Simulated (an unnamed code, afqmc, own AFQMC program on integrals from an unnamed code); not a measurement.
The cost of calculations on GePH

GePH has 3 atoms, and is taken here with a charge of +1 and with spin multiplicity 2. A run at the CCSDT(Q)/cc-pVDZ level (50 basis functions) needed 27 s in the unnamed code, on 1 thread of an Arm Neoverse V2.

Neighbour distances: Ge–P 2.32 Å, Ge–H 1.60 Å. Single points, computed with the unnamed code.

Method    Basis                       Energy (hartree)  Correlation energy (hartree)  Wall time  Hardware                                            Notes
BLYP      cc-pVDZ (50 functions)      −2418.59930       –                             9.0 s      1 thread, Arm Neoverse V2                           unrestricted
PBE       cc-pVDZ (50 functions)      −2418.05758       –                             10 s       1 thread, Arm Neoverse V2                           unrestricted
r²SCAN    cc-pVDZ (50 functions)      −2418.48349       –                             23 s       1 thread, Arm Neoverse V2                           unrestricted
HF        cc-pVDZ (50 functions)      −2416.31488       –                             5.0 s      1 thread, Arm Neoverse V2                           unrestricted
B3LYP     cc-pVDZ (50 functions)      −2418.59284       –                             7.5 s      1 thread, Arm Neoverse V2                           unrestricted
PBE0      cc-pVDZ (50 functions)      −2418.13317       –                             9.5 s      1 thread, Arm Neoverse V2                           unrestricted
ωB97M-V   cc-pVDZ (50 functions)      −2418.38628       –                             34 s       1 thread, Arm Neoverse V2                           unrestricted
PBE-QIDH  cc-pVDZ (50 functions)      −2417.64000       –                             11 s       1 thread, Arm Neoverse V2                           19 frozen orbitals; unrestricted
MP2       cc-pVDZ (50 functions)      −2416.47407       −0.15919                      8.5 s      1 thread, Arm Neoverse V2                           no frozen orbitals; unrestricted
RPA@PBE   cc-pVDZ (50 functions)      −2416.57930       −0.31261                      12 s       1 thread, Arm Neoverse V2                           19 frozen orbitals; unrestricted
CCSD(T)   cc-pVDZ (50 functions)      −2416.49084       −0.17596                      26 s       1 thread, Arm Neoverse V2                           19 frozen orbitals; unrestricted
CCSD(T)   def2-TZVPP (104 functions)  −2416.56881       −0.24562                      19 s       1 × NVIDIA H100 + 2 threads, AMD EPYC 7R13 (Zen 3)  19 frozen orbitals; restricted open-shell
CCSDT(Q)  cc-pVDZ (50 functions)      −2416.49536       −0.20889                      27 s       1 thread, Arm Neoverse V2                           19 frozen orbitals; restricted open-shell

No ratio to PBE/cc-pVDZ is drawn for the higher levels, because of different hardware or settings or searches for a lower state. ⟨S²⟩ of the unrestricted determinant reaches 1.66, against 0.75 for a pure spin state. The T1 diagnostic reaches 0.083, so coupled cluster is less dependable here than usual.

Another geometry was used too. Neighbour distances: Ge–P 2.00 Å, Ge–H 1.52 Å. Single point, run with afqmc (an in-house AFQMC program). Settings: cc-pVDZ (50 functions); unrestricted; 9 correlated electrons; integrals made beforehand. AFQMC/CISD (phaseless, with the CISD trial state; statistical error 0.16 millihartree) result: energy −2416.50238 hartree.

The CCSDT(Q)/cc-pVDZ run was launched with:
    dft run in.yaml --threads 1 --pin off --events-out ev --progress --plain --max-ram 2393MiB

Times are wall-clock times, each measured once on a host shared with other jobs, which makes it rough. Other jobs may have used the GPU too. The unnamed code was a development build of December 2026, and later builds may differ in speed. Unless noted, its times include a search for a lower state from other starts. Results belong to these settings; their convergence is not shown here.
